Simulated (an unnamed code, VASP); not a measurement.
# How long does r²SCAN take for RuS2?

The system is a crystal of composition RuS2. A relaxation of cell and atoms at the r²SCAN+rVV10 level (6 atoms, 6×6×4 k mesh) took 1.9 min in the unnamed code, on 2 threads of an Arm Neoverse V2.

Starting cell: 6 atoms, space group C2/c, edges of 4.492, 4.492 and 6.490 Å, angles of 109.1°, 109.1° and 90.2°, 19.34 Å³ per atom. Relaxation of cell and atoms, run with the unnamed code. Further output: fields on a grid. Settings: plane waves to 500 eV with PAW; a 6×6×4 k mesh; no spin polarisation. r²SCAN+rVV10 took 1.9 min on 2 threads of an Arm Neoverse V2. Result: relaxed volume 19.51 Å³/atom, no gap.

The cell is the same as at the start above. Single point with forces and stress, computed with VASP 6.6.1. Settings: plane waves to 500 eV with PAW (Ru_pv, S); a 6×6×4 k mesh; no spin polarisation; PBEsol. Result: no gap, pressure −0.1 GPa, largest force 0.009 eV/Å.

The r²SCAN+rVV10 run was launched with `dft run input.yaml --threads 2 --pin off --max-ram 2211MiB --backend cpu --events-out ev --progress --plain --runs-dir out`.

Times are wall-clock times, each measured once on a shared host, where other jobs can slow it. The times of the unnamed code are those of a development build of December 2026. Results belong to these settings; their convergence is not shown here.
